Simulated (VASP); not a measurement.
Timings for Ga7AlAs8: PBEsol, HSE06 and more

The system is a crystal of composition Ga7AlAs8. A run at the HSE06 level (16 atoms, 2×2×2 k mesh) took 24 min in VASP, with 4 MPI ranks on an AMD EPYC 9R14 (Zen 4).

Cell: 16 atoms, space group F-43m, edges of 8.013 Å, angles of 60°, 22.74 Å³ per atom. Single points with bands on a path, computed with VASP 6.6.1. Settings: plane waves to 520 eV with PAW (Al, As, Ga_d).

Method      k mesh  Gap (eV)  Pressure (GPa)  Largest force (eV/Å)  Wall time  Hardware                                          Notes
PBEsol+SOC  4×4×4   –         0.0             0.003                 12 min     4 MPI ranks, Intel Xeon 6975P-C (Granite Rapids)  noncollinear spin; also forces, stress and populations
TB-mBJ      6×6×6   1.62      –               –                     11 min     4 MPI ranks, Intel Xeon 6975P-C (Granite Rapids)  no spin polarisation
HSE06       2×2×2   1.55      0.8             0.083                 24 min     4 MPI ranks, AMD EPYC 9R14 (Zen 4)                PRECFOCK = Fast; no spin polarisation; also forces and stress

No ratio to PBEsol+SOC is drawn for TB-mBJ or HSE06, since the runs differ in hardware or settings. The times of TB-mBJ and HSE06 include a first step with PBE, which took 1.9 min and 28 s. A busy host probably lengthened the runs of PBEsol+SOC and TB-mBJ.

Each step of the HSE06 run was launched with:
    mpirun -np 4 vasp_std > vasp.out

Times are wall-clock times, each measured once on a host shared with other jobs, which makes it rough. Gaps are read on the k mesh, which can miss the band edges. The results hold for the settings shown, and need not be converged.
